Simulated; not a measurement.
# How long does HSE06 take for Si23O47Cl?

The system is a supercell of composition Si23O47Cl. A run at the HSE06 level (71 atoms, 1×1×1 k mesh) finished in 37 s, on one NVIDIA H100 GPU and 4 threads of an AMD EPYC 7R13 (Zen 3), building on an earlier run.

Cell: 71 atoms, edges of 10.042, 10.042 and 11.019 Å, angles of 90°, 90° and 120°, 13.55 Å³ per atom. Single points with forces, run with an electronic-structure code. Settings: a 1×1×1 k mesh; spin-polarised; total moment held. Hardware for each run: one NVIDIA H100 GPU and 4 threads of an AMD EPYC 7R13 (Zen 3).

| Method | Basis | Gap (eV) | Largest force (eV/Å) | Net moment (μB) | Wall time | Notes |
| --- | --- | --- | --- | --- | --- | --- |
| PBE | PAW (an earlier set), 420 eV | 0.52 | 0.016 | 3.00 | 2.3 s | started from an earlier run |
| r²SCAN | PAW (an earlier set), 500 eV | 1.49 | 0.698 | 3.00 | 4.3 s |  |
| HSE06 | PAW (an earlier set), 420 eV | 3.08 | 1.054 | 3.00 | 37 s | started from an earlier run; also populations, field gradients and analysis of states |

No ratio to PBE is drawn for r²SCAN or HSE06, since the runs differ in settings. The gap is 2.56 eV wider with HSE06 than with PBE.

Each time is the wall time of a single run on a host shared with other jobs, which makes it rough. Other jobs may have used the GPU too. The times of the program are those of a development build of December 2026. With spin, its times can include a search for a lower state. Gaps lie between the cell's highest filled and lowest empty level on the k mesh. The 1×1×1 mesh is coarse, and a denser one would cost more. The results hold for the settings shown, and need not be converged.
